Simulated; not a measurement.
# What HF and r²SCAN cost for CH3ClGeSi

CH3ClGeSi has 7 atoms, and is taken here as neutral and with spin multiplicity 1. A run at the r²SCAN-D4/def2-SVP level (97 basis functions) needed 1.8 s, on 2 threads of an Arm Neoverse V1. Every run below took under ten seconds.

Neighbour distances include: Ge–Cl 2.43 Å, Ge–C 1.88 Å, Si–Cl 2.26 Å, Si–C 1.82 Å. Single points, run with an electronic-structure code. Each one ran with 2 threads of an Arm Neoverse V1.

| Method | Basis | Energy (hartree) | Wall time | Notes |
| --- | --- | --- | --- | --- |
| r²SCAN-D4 | def2-SVP (97 functions) | −2865.99072 | 1.8 s | no search from other starts |
| HF | STO-3G (44 functions) | −2831.03902 | 0.24 s |  |

No ratio is drawn from the two times, since the runs differ in settings.

The r²SCAN-D4/def2-SVP run was launched with `dft run input.yaml --threads 2 --pin off --max-ram 4350MiB --events-out events.jsonl --progress --plain --runs-dir runs`.

Times are wall-clock times, each measured once on a host shared with other jobs, which makes it rough. The program was a development build of December 2026, and later builds may differ in speed. Unless noted, its times include a search for a lower state from other starts. Results belong to these settings; their convergence is not shown here.
